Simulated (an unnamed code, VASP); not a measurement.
What PBE and HSE06 cost for C4H4S

The system is C4H4S in a periodic box. A run at the HSE06-D3(BJ) level (9 atoms, 1×1×1 k mesh) finished in 4.2 s in the unnamed code, on one NVIDIA H100 GPU and 2 threads of an AMD EPYC 7R13 (Zen 3).

Cell: 9 atoms, edges of 14.657, 15.157 and 15.657 Å, angles of 90°. Single points, run with the unnamed code. Settings: a 1×1×1 k mesh; no spin polarisation. Hardware for each run: one NVIDIA H100 GPU and 2 threads of an AMD EPYC 7R13 (Zen 3).

Method        Basis        Gap (eV)  Largest force (eV/Å)  Wall time  Notes
PBE           PAW, 420 eV  4.48      0.028                 2.4 s      also forces
RPBE          PAW, 420 eV  4.48      0.277                 2.1 s      also forces
r²SCAN        PAW, 500 eV  4.81      0.380                 4.8 s      also forces
HSE06-D3(BJ)  PAW, 420 eV  5.59      –                     4.2 s

No ratio to PBE is drawn for r²SCAN or HSE06-D3(BJ), since the runs differ in settings. From PBE to HSE06-D3(BJ) the gap goes from 4.48 to 5.59 eV.

The cell is the same as above. Single points with forces and stress, computed with VASP 6.6.1. Settings: a 1×1×1 k mesh; no spin polarisation. Hardware for each run: 1 MPI rank on an AMD EPYC (Zen 5).

Method        Basis                  Gap (eV)  Largest force (eV/Å)  Notes
PBE           PAW (C, H, S), 520 eV  4.48      0.142
r²SCAN        PAW (C, H, S), 580 eV  4.80      0.484
HSE06-D3(BJ)  PAW (C, H, S), 520 eV  5.58      0.769                 PRECFOCK = Fast

From PBE to HSE06-D3(BJ) the gap goes from 4.48 to 5.58 eV. r²SCAN and HSE06-D3(BJ) include a first step with PBE.

Each step of the HSE06-D3(BJ) (VASP) run was launched with:
    mpirun -np 1 vasp_gam > vasp.out

Each time is the wall time of a single run on a host shared with other jobs, which makes it rough. Other jobs may have used the GPU too. The unnamed code was a development build of December 2026, and later builds may differ in speed. Gaps lie between the cell's highest filled and lowest empty level on the k mesh. Results belong to these settings; their convergence is not shown here.
